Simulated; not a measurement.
How long does r²SCAN take for C4H7BOSi?

C4H7BOSi (SMILES BC1=CC(O)=C[SiH2]1) has 14 atoms, and is taken here as neutral and with spin multiplicity 1. A run at the r²SCAN-D4/def2-SVP level (137 basis functions) took 2.1 s, on 2 threads of an Intel Xeon Platinum 8488C (Sapphire Rapids). Every run below took under ten seconds.

Neighbour distances include: Si–C 1.88 to 1.90 Å, C–O 1.36 Å, C–C 1.35 to 1.45 Å, B–C 1.53 Å. Single points, computed with an electronic-structure code. Hardware for each run: 2 threads of an Intel Xeon Platinum 8488C (Sapphire Rapids).

Method     Basis                     Energy (hartree)  HOMO–LUMO gap (eV)  Wall time  Notes
r²SCAN-D4  def2-SVP (137 functions)  −545.69069        2.65                2.1 s      no search from other starts
HF         STO-3G (46 functions)     −537.45421        –                   0.28 s

No cost ratio is given, since the runs differ in settings.

The r²SCAN-D4/def2-SVP run was launched with:
    dft run input.yaml --threads 2 --pin off --max-ram 5220MiB --events-out events.jsonl --progress --plain --runs-dir runs

Times are wall-clock times, each measured once on a host shared with other jobs, which makes it rough. The times of the program are those of a development build of December 2026. Unless noted, its times include a search for a lower state from other starts. Results belong to these settings; their convergence is not shown here.
